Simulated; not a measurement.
# What PBE and HSE06 cost for K3P

The system is a crystal of composition K3P. A run at the HSE06 level (8 atoms, 6×6×2 k mesh) needed 74 s, on one NVIDIA H100 GPU and 2 threads of an AMD EPYC 7R13 (Zen 3). Every run below took under five minutes.

Cell: 8 atoms, space group P6_3/mmc, edges of 5.675, 5.675 and 10.035 Å, angles of 90°, 90° and 120°, 34.98 Å³ per atom. Single points with forces and stress, run with an electronic-structure code. Settings: no spin polarisation.

| Method | Basis | k mesh | Gap (eV) | Pressure (GPa) | Largest force (eV/Å) | Wall time | Hardware | Notes |
| --- | --- | --- | --- | --- | --- | --- | --- | --- |
| PBE | PAW, 420 eV | 6×6×4 | 0.27 | 0.5 | 0.050 | 14 s | 2 threads, AMD EPYC 7R13 (Zen 3) | also bands on a path and fields on a grid |
| r²SCAN | PAW, 500 eV | 6×6×2 | 0.61 | 0.0 | 0.000 | 12 s | 2 threads, Arm Neoverse V1 |  |
| HSE06 | PAW, 420 eV | 6×6×2 | 0.84 | 0.1 | 0.026 | 74 s | 1 × NVIDIA H100 + 2 threads, AMD EPYC 7R13 (Zen 3) | also bands on a path and fields on a grid |
| PBE0 | PAW, 420 eV | 6×6×2 | 1.44 | 0.1 | 0.024 | 85 s | 1 × NVIDIA H100 + 2 threads, AMD EPYC 7R13 (Zen 3) | also bands on a path |

No ratio to PBE is drawn for r²SCAN, HSE06 or PBE0, since the runs differ in hardware and settings.

Starting cell: 8 atoms, space group P6_3/mmc, edges of 5.729, 5.729 and 10.144 Å, angles of 90°, 90° and 120°, 36.04 Å³ per atom. Relaxations of cell and atoms, computed with an electronic-structure code. Settings: a 6×6×2 k mesh; no spin polarisation. Each run used 2 threads of an AMD EPYC 7R13 (Zen 3).

| Method | Basis | Relaxed volume (Å³/atom) | Gap (eV) | Wall time | Notes |
| --- | --- | --- | --- | --- | --- |
| LDA | PAW, 420 eV | 31.98 | 0.25 | 14 s |  |
| r²SCAN | PAW, 500 eV | 34.98 | 0.61 | 49 s | also fields on a grid |

No ratio is drawn from the two times, since the runs differ in settings.

The r²SCAN (relaxation) run was launched with `dft run input.yaml --threads 2 --pin off --max-ram 29491MiB --backend cpu --events-out ev --progress --plain --runs-dir out`.

Each time is the wall time of a single run on a shared host, where other jobs can slow it. Other jobs may have used the GPU too. The times of the program are those of a development build of December 2026. Gaps are read on the k mesh, which can miss the band edges. Results belong to these settings; their convergence is not shown here.
